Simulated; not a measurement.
# GeSi3H10S: results and run times by method

GeSi3H10S (SMILES [SiH3][SiH](S)[SiH2][GeH3]) has 15 atoms, and is taken here as neutral and with spin multiplicity 1. A run at the CCSD(T)/def2-SVP level (154 basis functions) finished in 36 s, on 2 threads of an Intel Xeon at 2.7 GHz. Every run below took under a minute.

Neighbour distances include: Ge–Si 2.40 Å, Si–S 2.18 Å, Si–Si 2.35 Å, Ge–H 1.54 Å. Single points, computed with an electronic-structure code. Each one ran with 2 threads of an Intel Xeon at 2.7 GHz.
- MP2 (def2-TZVPP, 356 functions; 29 frozen orbitals): 28 s; energy −3346.40756 hartree, correlation energy −0.82112 hartree
- CCSD(T) (def2-SVP, 154 functions; 29 frozen orbitals): 36 s; energy −3345.65290 hartree, correlation energy −0.77836 hartree

No cost ratio is given, since the runs differ in settings.

Another geometry was used too. Neighbour distances include: Ge–Si 2.33 Å, Si–S 2.18 Å, Si–Si 2.33 to 2.34 Å, Ge–H 1.50 Å. Single point, computed with an electronic-structure code. Settings: def2-SVP (154 functions); no search from other starts. r²SCAN-D4 took 3.6 s on 2 threads of an Intel Xeon at 2.7 GHz. Result: energy −3348.92959 hartree, HOMO–LUMO gap 4.68 eV.

The CCSD(T)/def2-SVP run was launched with `dft run input.yaml --threads 2 --pin off --max-ram 5220MiB --events-out events.jsonl --progress --plain --runs-dir runs`.

Times are wall-clock times, each measured once on a host shared with other jobs, which makes it rough. The program was a development build of December 2026, and later builds may differ in speed. Unless noted, its times include a search for a lower state from other starts. Results belong to these settings; their convergence is not shown here.
